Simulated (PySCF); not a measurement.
# C8H8 at 2 levels of theory: results, times and hardware

C8H8 (SMILES C=CCC#CC#CC) has 16 atoms, and is taken here as neutral and with spin multiplicity 1. A TDDFT calculation at the PBE0/def2-SVPD level (224 basis functions) finished in 44 s in PySCF, on 1 thread of an Arm Neoverse V2.

Neighbour distances: C–C 1.21 to 1.50 Å, C–H 1.08 to 1.10 Å. TDDFT calculations with polarisability, computed with PySCF 2.14.0 (with in-house routines). Settings: def2-SVPD (224 functions); density fitting. Each run used 1 thread of an Arm Neoverse V2.

| Method | Lowest singlet excitation (eV) | HOMO–LUMO gap (eV) | Wall time | Notes |
| --- | --- | --- | --- | --- |
| OPBE | 4.58 | 4.53 | 22 s | 6 singlets; continuum solvent, chloroform |
| PBE0 | 4.71 | 6.40 | 44 s | 6 singlets and 2 triplets; also fields on a grid |

No cost ratio is given, since the runs differ in settings.

Each time is the wall time of a single run on a shared host, where other jobs can slow it. Results belong to these settings; their convergence is not shown here.
